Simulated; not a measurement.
# Sn3GeO8 at 5 levels of theory: results, times and hardware

The system is a crystal of composition Sn3GeO8. A run at the HSE06 level (12 atoms, 4×2×4 k mesh) needed 1.8 min, on one NVIDIA H100 GPU and 2 threads of an AMD EPYC 7R13 (Zen 3). Every run below took under five minutes.

Cell: 12 atoms, space group Pmm2, edges of 3.736, 6.474 and 5.616 Å, angles of 90°, 11.32 Å³ per atom. Single points with forces, stress and bands on a path, computed with an electronic-structure code. Settings: no spin polarisation. Each run used one NVIDIA H100 GPU and 2 threads of an AMD EPYC 7R13 (Zen 3).
- PBE (plane waves to 420 eV with PAW; 8×4×4 mesh; also fields on a grid): 25 s; gap 0.96 eV, pressure 8.4 GPa, largest force 0.508 eV/Å
- r²SCAN (plane waves to 500 eV with PAW; 8×4×4 mesh; also fields on a grid): 18 s; gap 1.51 eV, pressure 0.0 GPa, largest force 0.002 eV/Å
- HSE06 (plane waves to 420 eV with PAW; 4×2×4 mesh): 1.8 min; gap 2.57 eV, pressure −1.8 GPa, largest force 0.288 eV/Å
- PBE0 (plane waves to 420 eV with PAW; 4×2×4 mesh; also fields on a grid): 69 s; gap 3.28 eV, pressure −2.0 GPa, largest force 0.286 eV/Å

No ratio to PBE is drawn for r²SCAN, HSE06 or PBE0, since the runs differ in settings.

Starting cell: 12 atoms, space group Pmm2, edges of 3.874, 6.424 and 5.884 Å, angles of 90°, 12.20 Å³ per atom. Relaxations of cell and atoms, run with an electronic-structure code. Further output: fields on a grid. Settings: a 6×4×4 k mesh; no spin polarisation. Hardware for each run: one NVIDIA H100 GPU and 2 threads of an AMD EPYC 7R13 (Zen 3).
- PBEsol (plane waves to 420 eV with PAW): 48 s; relaxed volume 11.31 Å³/atom, gap 0.75 eV
- r²SCAN (plane waves to 500 eV with PAW): 39 s; relaxed volume 11.32 Å³/atom, gap 1.50 eV

No ratio is drawn from the two times, since the runs differ in settings.

Each time is the wall time of a single run on a shared host, where other jobs can slow it. Other jobs may have used the GPU too. The program was a development build of December 2026, and later builds may differ in speed. Gaps are read on the k mesh, which can miss the band edges. Results belong to these settings; their convergence is not shown here.
